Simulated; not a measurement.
# Timings for RuBSe4: PBE and r²SCAN

The system is a crystal of composition RuBSe4. A run at the r²SCAN level (6 atoms, 12×12×4 k mesh) took 60 s, on 1 thread of an AMD EPYC 7R43 (Zen 3). Every run below took under five minutes.

Cell: 6 atoms, space group P-6m2, edges of 3.352, 3.352 and 11.361 Å, angles of 90°, 90° and 120°, 18.42 Å³ per atom. Single points with forces and stress, run with an electronic-structure code. Settings: a 12×12×4 k mesh; no spin polarisation. Each one ran with 1 thread of an AMD EPYC 7R43 (Zen 3).

| Method | Basis | Gap (eV) | Pressure (GPa) | Largest force (eV/Å) | Wall time | Notes |
| --- | --- | --- | --- | --- | --- | --- |
| PBE | PAW, 420 eV | none | 0.0 | 0.000 | 2.5 min | also bands on a path, DOS, Bader charges, populations and fields on a grid |
| r²SCAN | PAW, 500 eV | none | −1.1 | 0.322 | 60 s |  |

No ratio is drawn from the two times, since the runs differ in settings.

The r²SCAN run was launched with `dft run input.yaml --threads 1 --pin off --max-ram 2560MiB --backend cpu --events-out ev --progress --plain --runs-dir out`.

Times are wall-clock times, each measured once on a host shared with other jobs, which makes it rough. The times of the program are those of a development build of December 2026. The results hold for the settings shown, and need not be converged.
